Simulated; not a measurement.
# Timings for Zr2CoNi: PBE and r²SCAN

The system is a crystal of composition Zr2CoNi. A run at the r²SCAN level (4 atoms, 12×8×12 k mesh) needed 4.9 min, on 1 thread of an Arm Neoverse N1.

Cell: 4 atoms, space group Amm2, edges of 3.248, 4.067 and 5.179 Å, angles of 90°, 108.3° and 90°, 16.24 Å³ per atom. Single points with forces, stress, Bader charges and fields on a grid, computed with an electronic-structure code. Settings: plane waves to 500 eV with PAW; a 12×8×12 k mesh; no spin polarisation. Each one ran with 1 thread of an Arm Neoverse N1.
- PBE: 2.8 min; no gap, pressure 2.6 GPa, largest force 0.141 eV/Å
- r²SCAN: 4.9 min; no gap, pressure 0.2 GPa, largest force 0.029 eV/Å

No ratio is drawn from the two times, since the runs differ in settings.

The r²SCAN run was launched with `dft run input.yaml --threads 1 --pin off --max-ram 2560MiB --backend cpu --events-out ev --progress --plain --runs-dir out`.

Times are wall-clock times, each measured once on a host shared with other jobs, which makes it rough. The times of the program are those of a development build of December 2026. The results hold for the settings shown, and need not be converged.
